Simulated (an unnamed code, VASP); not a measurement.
# Sc2Si62: results and run times by method

The system is a supercell of composition Sc2Si62. A run at the HSE06 level (64 atoms, 1×1×1 shifted k mesh) needed 13 s in the unnamed code, on one NVIDIA GB200 GPU and 8 threads of an Arm Neoverse V2.

Cell: 64 atoms, edges of 10.866 Å, angles of 90°, 20.04 Å³ per atom. Single points with forces, populations and analysis of states, computed with the unnamed code. Settings: a 1×1×1 shifted k mesh; no spin polarisation; symmetry off. Each one ran with one NVIDIA GB200 GPU and 8 threads of an Arm Neoverse V2.

| Method | Basis | Gap (eV) | Largest force (eV/Å) | Wall time |
| --- | --- | --- | --- | --- |
| r²SCAN | PAW, 500 eV | 0.56 | 0.251 | 3.3 s |
| HSE06 | PAW, 420 eV | 0.88 | 0.438 | 13 s |

No ratio is drawn from the two times, since the runs differ in settings.

The cell is the same as above. Single point with forces and stress, computed with VASP 6.6.1. Settings: plane waves to 400 eV with PAW (Sc_sv, Si); a 1×1×1 shifted k mesh; no spin polarisation; symmetry off; PBEsol with 1 MPI rank on an Intel Xeon Platinum 8259CL (Cascade Lake). Result: gap 0.40 eV, pressure −0.7 GPa, largest force 0.291 eV/Å.

The HSE06 run was launched with `dft run in.yaml --threads 8 --pin off --max-ram 118750MiB --runs-dir r --events-out ev --progress --plain --backend cuda --devices 0, --max-vram 170GiB`.

Each time is the wall time of a single run on a host shared with other jobs, which makes it rough. Other jobs may have used the GPU too. The unnamed code was a development build of December 2026, and later builds may differ in speed. Gaps lie between the cell's highest filled and lowest empty level on the k mesh. Results belong to these settings; their convergence is not shown here.
